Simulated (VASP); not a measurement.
How long does r²SCAN take for Ta6N5?

The system is a supercell of composition Ta6N5. A run at the r²SCAN level (11 atoms, 4×4×3 k mesh) took 6.0 min in VASP, with 1 MPI rank on an Intel Xeon (Emerald Rapids).

Cell: 11 atoms, edges of 5.178, 5.178 and 5.792 Å, angles of 90°, 90° and 120°, 12.23 Å³ per atom. Single points with forces, stress and fields on a grid, computed with VASP 6.6.1. Settings: no spin polarisation.

Method  Basis                   k mesh  Gap (eV)  Pressure (GPa)  Largest force (eV/Å)  Wall time  Hardware
LDA     PAW (N, Ta_pv), 520 eV  4×4×3   none      −9.6            0.095                 1.7 min    1 MPI rank, AMD EPYC (Zen 5)
PBEsol  PAW (N, Ta_pv), 520 eV  7×7×6   none      −4.5            0.216                 1.9 min    4 MPI ranks, Intel Xeon Platinum 8375C (Ice Lake)
r²SCAN  PAW (N, Ta_pv), 580 eV  4×4×3   none      0.0             0.144                 6.0 min    1 MPI rank, Intel Xeon (Emerald Rapids)

No ratio to LDA is drawn for r²SCAN, since the runs differ in hardware and settings. The time of r²SCAN includes a first step with PBE, which took 1.9 min.

Each step of the r²SCAN run was launched with:
    mpirun -np 1 vasp_std > vasp.out

Times are wall-clock times, each measured once on a host shared with other jobs, which makes it rough. Results belong to these settings; their convergence is not shown here.
